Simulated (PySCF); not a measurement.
# Timings for C3H4O2: BP86 and PBE0

C3H4O2 (SMILES O=CC[CH][O-]) has 9 atoms, and is taken here with a charge of −1 and with spin multiplicity 2. A run at the PBE0-D3(BJ)/ma-def2-TZVP level (199 basis functions) took 18 s in PySCF, on 1 thread of an Arm Neoverse V1. Every run below took under a minute.

Neighbour distances: C–O 1.25 Å, C–C 1.50 Å, C–H 1.10 to 1.12 Å. Single points, run with PySCF 2.14.0 (with in-house routines). Settings: ma-def2-TZVP (199 functions); unrestricted; density fitting. Each one ran with 1 thread of an Arm Neoverse V1.
- BP86-D3(BJ): 25 s; energy −267.28519 hartree
- PBE0-D3(BJ): 18 s; energy −266.96375 hartree

On like hardware and at like settings, PBE0-D3(BJ) took about 0.70 times as long as BP86-D3(BJ). A ratio under one can come from fewer iterations or a quieter host. The highest filled level lies above zero in at least one run, where the extra charge is then held only by the finite basis.

Times are wall-clock times, each measured once on a shared host, where other jobs can slow it. The results hold for the settings shown, and need not be converged.
